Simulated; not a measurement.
# The cost of calculations on AlBH2OCl

AlBH2OCl has 6 atoms, and is taken here with a charge of −1 and with spin multiplicity 1. A run at the r²SCAN-D4/def2-SVPD level (110 basis functions) took 1.5 s, on 2 threads of an Arm Neoverse V2.

Neighbour distances include: Al–O 1.93 Å, Al–B 2.05 Å, B–O 1.33 Å, Al–H 1.66 Å. No bond of normal length joins AlBH2O and Cl, which come within 1.85 Å. Single points, computed with an electronic-structure code. Each one ran with 2 threads of an Arm Neoverse V2.

| Method | Basis | Energy (hartree) | Wall time | Notes |
| --- | --- | --- | --- | --- |
| r²SCAN-D4 | def2-SVPD (110 functions) | −803.52699 | 1.5 s | no search from other starts |
| HF | STO-3G (30 functions) | −792.75679 | 0.10 s |  |

No ratio is drawn from the two times, since the runs differ in settings.

The r²SCAN-D4/def2-SVPD run was launched with `dft run input.yaml --threads 2 --pin off --max-ram 4350MiB --events-out events.jsonl --progress --plain --runs-dir runs`.

Each time is the wall time of a single run on a shared host, where other jobs can slow it. The times of the program are those of a development build of December 2026. Unless noted, its times include a search for a lower state from other starts. Results belong to these settings; their convergence is not shown here.
